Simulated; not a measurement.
# Timings for CAlF3O: PBE, PBE0 and more

CAlF3O has 6 atoms, and is taken here as neutral and with spin multiplicity 3, which need not be its ground state. A run at the PBE0-D4/def2-TZVP level (192 basis functions) needed 12 s, on 4 threads of an Intel Xeon at 2.6 GHz.

Neighbour distances: Al–F 1.66 Å, Al–C 2.17 Å, C–O 1.12 Å. Single points, run with an electronic-structure code. Settings: def2-TZVP (192 functions); unrestricted; no search from other starts. Hardware for each run: 4 threads of an Intel Xeon at 2.6 GHz.
- PBE-D4 (started from an earlier run): 7.0 s; energy −654.94602 hartree
- r²SCAN-D4 (started from an earlier run): 16 s; energy −655.27897 hartree
- PBE0-D4: 12 s; energy −654.94236 hartree

No ratio to PBE-D4 is drawn for r²SCAN-D4 or PBE0-D4, because of different settings or a start from an earlier run.

The PBE0-D4 run was launched with `dft run in.yaml --threads 4 --pin off --events-out ev --progress --plain --max-ram 3916MiB`.

Each time is the wall time of a single run on a host shared with other jobs, which makes it rough. The program was a development build of December 2026, and later builds may differ in speed. Results belong to these settings; their convergence is not shown here.
